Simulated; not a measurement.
# Timings for Cd6Se6: PBE and r²SCAN

Cd6Se6 has 12 atoms, and is taken here as neutral and with spin multiplicity 1. A run at the r²SCAN-D4/def2-SVP level (378 basis functions) took 51 s, on 4 threads of an Arm Neoverse V2, building on an earlier run. Every run below took under a minute.

Neighbour distances: Cd–Cd 3.51 Å, Cd–Se 2.48 Å. Single points, computed with an electronic-structure code. Settings: def2-SVP (378 functions); no search from other starts; core potential; started from an earlier run. Each one ran with 4 threads of an Arm Neoverse V2.
- PBE-D4: 16 s; energy −15412.31382 hartree, HOMO–LUMO gap 2.70 eV
- r²SCAN-D4: 51 s; energy −15414.76376 hartree, HOMO–LUMO gap 3.03 eV

No cost ratio is given, because of a start from an earlier run.

The r²SCAN-D4 run was launched with `dft run in.yaml --threads 4 --pin off --events-out ev --progress --plain --max-ram 6963MiB`.

Times are wall-clock times, each measured once on a host shared with other jobs, which makes it rough. The times of the program are those of a development build of December 2026. Results belong to these settings; their convergence is not shown here.
